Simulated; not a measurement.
Timings for C5H8O2: BLYP, CCSD(T) and more

C5H8O2 (SMILES CC(=O)C=C(C)O) has 15 atoms, and is taken here as neutral and with spin multiplicity 1. A run at the CCSD(T)/def2-SVP level (138 basis functions) took 48 s, on 4 threads of an Intel Xeon at 2.5 GHz. Every run below took under a minute.

Neighbour distances: C–O 1.22 to 1.35 Å, C–C 1.34 to 1.50 Å, O–H 0.96 Å, C–H 1.08 to 1.10 Å. Single points, run with an electronic-structure code. Each one ran with 4 threads of an Intel Xeon at 2.5 GHz.

Method        Basis                       Energy (hartree)  Correlation energy (hartree)  HOMO–LUMO gap (eV)  Dipole (D)  Wall time  Notes
BLYP-D4       def2-TZVPP (329 functions)  −345.83245        –                             3.31                –           8.6 s
revPBE-D4     def2-TZVPP (329 functions)  −345.85704        –                             3.28                –           11 s
B97M-V        def2-TZVPP (329 functions)  −345.88660        –                             4.03                –           28 s
r²SCAN-D4     def2-TZVPP (329 functions)  −345.73510        –                             3.74                5.95        17 s       also forces
CAM-B3LYP-D4  def2-TZVPP (329 functions)  −345.77308        –                             8.53                –           16 s
HSE06-D4      def2-TZVPP (329 functions)  −345.51476        –                             5.11                –           13 s
PBE0-D4       def2-TZVPP (329 functions)  −345.53357        –                             5.90                –           13 s
B2PLYP        def2-TZVPP (329 functions)  −345.64593        –                             –                   –           31 s       7 frozen orbitals
MP2           def2-TZVPP (329 functions)  −345.13709        −1.28817                      –                   –           22 s       7 frozen orbitals
RPA@PBE       def2-TZVPP (329 functions)  −345.82457        −2.05320                      –                   –           23 s       7 frozen orbitals
CCSD(T)       def2-SVP (138 functions)    −344.58096        −1.13168                      –                   –           48 s       7 frozen orbitals

With matching settings and hardware, B2PLYP/def2-TZVPP took about 3.6 times as long as BLYP-D4/def2-TZVPP, MP2/def2-TZVPP about 2.5 times and RPA@PBE/def2-TZVPP about 2.7 times. No ratio to BLYP-D4/def2-TZVPP is drawn for r²SCAN-D4/def2-TZVPP or CCSD(T)/def2-SVP, since the runs differ in settings.

The CCSD(T)/def2-SVP run was launched with:
    dft run in.yaml --threads 4 --pin off --events-out ev --progress --plain --max-ram 11315MiB

Each time is the wall time of a single run on a shared host, where other jobs can slow it. The program was a development build of December 2026, and later builds may differ in speed. Unless noted, its times include a search for a lower state from other starts. Results belong to these settings; their convergence is not shown here.
